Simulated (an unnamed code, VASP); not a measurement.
# How long does r²SCAN take for Be2PtAs2?

The system is a crystal of composition Be2PtAs2. A relaxation of cell and atoms at the r²SCAN+rVV10 level (5 atoms, 8×8×8 k mesh) finished in 3.7 min in the unnamed code, on 2 threads of an Intel Xeon at 2.5 GHz (Skylake/Cascade Lake).

Starting cell: 5 atoms, space group R-3m, edges of 6.176 Å, angles of 36.3°, 14.81 Å³ per atom. Relaxation of cell and atoms, run with the unnamed code. Further output: fields on a grid. Settings: plane waves to 500 eV with PAW; an 8×8×8 k mesh; no spin polarisation. r²SCAN+rVV10 took 3.7 min on 2 threads of an Intel Xeon at 2.5 GHz (Skylake/Cascade Lake). Result: relaxed volume 15.62 Å³/atom, no gap.

The cell is the same as at the start above. Single point with forces and stress, run with VASP 6.6.1. Settings: plane waves to 600 eV with PAW (As, Be, Pt); an 8×8×8 k mesh; no spin polarisation; PBEsol. Result: no gap, pressure 0.3 GPa, largest force 0.035 eV/Å.

The r²SCAN+rVV10 run was launched with `dft run input.yaml --threads 2 --pin off --max-ram 2211MiB --backend cpu --events-out ev --progress --plain --runs-dir out`.

Times are wall-clock times, each measured once on a host shared with other jobs, which makes it rough. The times of the unnamed code are those of a development build of December 2026. The results hold for the settings shown, and need not be converged.
